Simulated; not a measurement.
Timings for GeSiNH8: r²SCAN, CCSD(T) and more

GeSiNH8 (SMILES [NH3+][GeH2][SiH3]) has 11 atoms, and is taken here with a charge of +1 and with spin multiplicity 1. A run at the CCSD(T)/def2-TZVP level (164 basis functions) took 80 s, on 2 threads of an Intel Xeon at 2.5 GHz (Skylake/Cascade Lake).

Neighbour distances include: Ge–Si 2.40 Å, Ge–N 2.04 Å, Ge–H 1.53 Å, Si–H 1.49 Å. Single points, run with an electronic-structure code. Hardware for each run: 2 threads of an Intel Xeon at 2.5 GHz (Skylake/Cascade Lake).

Method   Basis                       Energy (hartree)  Correlation energy (hartree)  HOMO–LUMO gap (eV)  Wall time  Notes
PBE0     def2-TZVPD (206 functions)  −2425.40595       –                             7.39                17 s       also forces
CCSD(T)  def2-TZVP (164 functions)   −2423.88251       −0.64862                      –                   80 s       15 frozen orbitals

No cost ratio is given, since the runs differ in settings.

Another geometry was used too. Neighbour distances include: Ge–Si 2.44 Å, Ge–N 2.13 Å, Ge–H 1.52 to 1.53 Å, Si–H 1.46 Å. Single point, run with an electronic-structure code. Settings: def2-SVP (104 functions); no search from other starts. r²SCAN-D4 took 9.1 s on 2 threads of an Intel Xeon at 2.5 GHz (Skylake/Cascade Lake). Result: energy −2425.35679 hartree.

The CCSD(T)/def2-TZVP run was launched with:
    dft run input.yaml --threads 2 --pin off --max-ram 4350MiB --events-out events.jsonl --progress --plain --runs-dir runs

Times are wall-clock times, each measured once on a host shared with other jobs, which makes it rough. The times of the program are those of a development build of December 2026. Unless noted, its times include a search for a lower state from other starts. Results belong to these settings; their convergence is not shown here.
